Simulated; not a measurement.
# What r²SCAN and PBE0 cost for CHBrFSi

CHBrFSi (SMILES F[Si-]=CBr) has 5 atoms, and is taken here with a charge of −1 and with spin multiplicity 3, which need not be its ground state. A run at the PBE0/def2-TZVPD level (186 basis functions) took 43 s, on 2 threads of an Arm Neoverse V2. Every run below took under a minute.

Neighbour distances: C–Br 1.97 Å, Si–F 1.72 Å, Si–C 1.76 Å, C–H 1.10 Å. Single point, computed with an electronic-structure code. Settings: def2-TZVPD (186 functions); unrestricted. PBE0 took 43 s on 2 threads of an Arm Neoverse V2. Result: energy −3001.66738 hartree.

Another geometry was used too. Neighbour distances: C–Br 2.06 Å, Si–F 1.72 Å, Si–C 1.77 Å, C–H 1.09 Å. Single point, run with an electronic-structure code. Settings: def2-SVPD (116 functions); unrestricted; no search from other starts. r²SCAN-D4 took 9.0 s on 2 threads of an Arm Neoverse V2. Result: energy −3001.56795 hartree.

The PBE0/def2-TZVPD run was launched with `dft run input.yaml --threads 2 --pin off --max-ram 4350MiB --events-out events.jsonl --progress --plain --runs-dir runs`.

Each time is the wall time of a single run on a host shared with other jobs, which makes it rough. The times of the program are those of a development build of December 2026. Unless noted, its times include a search for a lower state from other starts. Results belong to these settings; their convergence is not shown here.
